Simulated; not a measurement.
Timings for C5H5NOS: r²SCAN, CCSD(T) and more

C5H5NOS (SMILES Cc1nc(C=O)cs1) has 13 atoms, and is taken here as neutral and with spin multiplicity 1. A run at the CCSD(T)/def2-SVP level (141 basis functions) finished in 82 s, on 2 threads of an Intel Xeon at 2.5 GHz (Skylake/Cascade Lake). Every run below took under five minutes.

Neighbour distances include: C–S 1.71 to 1.76 Å, C–O 1.21 Å, C–N 1.30 to 1.37 Å, C–C 1.37 to 1.49 Å. Single points, run with an electronic-structure code. Each one ran with 2 threads of an Intel Xeon at 2.5 GHz (Skylake/Cascade Lake).

Method   Basis                       Energy (hartree)  Correlation energy (hartree)  HOMO–LUMO gap (eV)  Dipole (D)  Wall time  Notes
PBE0     def2-SVPD (210 functions)   −720.85476        –                             5.47                3.96        22 s       also forces
MP2      def2-TZVPP (329 functions)  −720.60778        −1.39491                      –                   –           40 s       12 frozen orbitals
CCSD(T)  def2-SVP (141 functions)    −719.92348        −1.21861                      –                   –           82 s       12 frozen orbitals

No ratio to PBE0/def2-SVPD is drawn for MP2/def2-TZVPP or CCSD(T)/def2-SVP, since the runs differ in settings.

Another geometry was used too. Neighbour distances include: C–S 1.70 to 1.78 Å, C–O 1.21 Å, C–N 1.28 to 1.36 Å, C–C 1.37 to 1.48 Å. Single point, run with an electronic-structure code. Settings: def2-SVP (141 functions); no search from other starts. r²SCAN-D4 took 6.6 s on 2 threads of an Intel Xeon at 2.5 GHz (Skylake/Cascade Lake). Result: energy −721.13308 hartree, HOMO–LUMO gap 3.43 eV.

The CCSD(T)/def2-SVP run was launched with:
    dft run input.yaml --threads 2 --pin off --max-ram 5220MiB --events-out events.jsonl --progress --plain --runs-dir runs

Each time is the wall time of a single run on a shared host, where other jobs can slow it. The program was a development build of December 2026, and later builds may differ in speed. Unless noted, its times include a search for a lower state from other starts. The results hold for the settings shown, and need not be converged.
